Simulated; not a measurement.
# KFeO2 at 2 levels of theory: results, times and hardware

The system is a crystal of composition KFeO2. A run at the r²SCAN level (4 atoms, 12×10×6 k mesh) needed 2.5 min, on 1 thread of an Intel Xeon at 2.5 GHz (Skylake/Cascade Lake), building on an earlier run.

Cell: 4 atoms, space group Pmmm, edges of 2.781, 3.617 and 5.805 Å, angles of 90°, 14.59 Å³ per atom. Single points with bands on a path and populations, run with an electronic-structure code. Settings: a 12×10×6 k mesh; spin-polarised; started from an earlier run. Each one ran with 1 thread of an Intel Xeon at 2.5 GHz (Skylake/Cascade Lake).
- PBE (plane waves to 420 eV with PAW; also forces, stress, DOS and Bader charges): 2.9 min; no gap, pressure 0.0 GPa, net moment 3.00 μB
- r²SCAN (plane waves to 500 eV with PAW): 2.5 min; gap 0.57 eV, net moment 3.00 μB

No cost ratio is given, since the runs differ in settings.

The r²SCAN run was launched with `dft run input.yaml --threads 1 --pin off --max-ram 2560MiB --backend cpu --events-out ev --progress --plain --runs-dir out`.

Each time is the wall time of a single run on a shared host, where other jobs can slow it. The program was a development build of December 2026, and later builds may differ in speed. With spin, its times can include a search for a lower state. Gaps are read on the k mesh, which can miss the band edges. Some runs may not have reached the lowest state. Results belong to these settings; their convergence is not shown here.
